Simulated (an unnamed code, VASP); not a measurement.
# The cost of calculations on CuAl2

The system is a periodic cell of composition CuAl2. A run at the HSE06 level (3 atoms, 5×5×5 k mesh) needed 13 min in VASP, with 1 MPI rank on an Intel Xeon 6975P-C (Granite Rapids).

Cell: 3 atoms, edges of 4.046 Å, angles of 119.8°, 119.8° and 90.4°, 15.67 Å³ per atom. Single points with forces and stress, run with VASP 6.6.1. Settings: no spin polarisation.
- PBE (plane waves to 520 eV with PAW (Al, Cu); 6×6×6 mesh): 25 s with 1 MPI rank on an Intel Xeon 6975P-C (Granite Rapids); no gap, pressure 2.9 GPa
- r²SCAN (plane waves to 660 eV with PAW (Al, Cu); 6×6×6 mesh; also fields on a grid): 89 s with 1 MPI rank on an Intel Xeon; no gap, pressure 0.0 GPa
- HSE06 (plane waves to 520 eV with PAW (Al, Cu); 5×5×5 mesh): 13 min with 1 MPI rank on an Intel Xeon 6975P-C (Granite Rapids); no gap, pressure 1.4 GPa

No ratio to PBE is drawn for r²SCAN or HSE06, since the runs differ in hardware or settings. The times of r²SCAN and HSE06 include a first step with PBE, which took 25 s and 7.2 s.

The starting cell is the same as above. Relaxations of cell and atoms, computed with the unnamed code. Settings: a 14×14×14 k mesh; no spin polarisation.
- PBE (plane waves to 420 eV with PAW): relaxed volume 16.12 Å³/atom, no gap
- r²SCAN (plane waves to 500 eV with PAW (an earlier set)): relaxed volume 15.72 Å³/atom, no gap

Each step of the HSE06 run was launched with `mpirun -np 1 vasp_std > vasp.out`.

Times are wall-clock times, each measured once on a host shared with other jobs, which makes it rough. Results belong to these settings; their convergence is not shown here.
